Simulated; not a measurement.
# Timings for MgB2H4: PBE, CCSD(T) and more

MgB2H4 (SMILES [BH2][Mg][BH2]) has 7 atoms, and is taken here as neutral and with spin multiplicity 1. A run at the CCSD(T)/def2-TZVPP level (150 basis functions) took 18 s, on 2 threads of an Arm Neoverse V2. Every run below took under a minute.

Neighbour distances: Mg–B 2.29 Å, B–H 1.20 Å. Single points, run with an electronic-structure code. Settings: def2-TZVPP (150 functions). Each run used 2 threads of an Arm Neoverse V2.

| Method | Energy (hartree) | Correlation energy (hartree) | HOMO–LUMO gap (eV) | Wall time | Notes |
| --- | --- | --- | --- | --- | --- |
| PBE-D4 | −251.84243 | – | – | 1.1 s |  |
| r²SCAN-D4 | −251.99375 | – | – | 2.0 s |  |
| B3LYP-D4 | −252.11199 | – | – | 1.2 s |  |
| PBE0-D4 | −251.88142 | – | 3.54 | 1.3 s |  |
| ωB97M-V | −252.01408 | – | – | 5.0 s |  |
| CCSD(T) | −251.66481 | −0.45706 | – | 18 s | 3 frozen orbitals |

On like hardware and at like settings, r²SCAN-D4 took about 1.9 times as long as PBE-D4, ωB97M-V about 4.7 times and CCSD(T) about 17 times.

The CCSD(T) run was launched with `dft run in.yaml --threads 2 --pin off --events-out ev --progress --plain --max-ram 4352MiB`.

Each time is the wall time of a single run on a host shared with other jobs, which makes it rough. The times of the program are those of a development build of December 2026. Unless noted, its times include a search for a lower state from other starts. The results hold for the settings shown, and need not be converged.
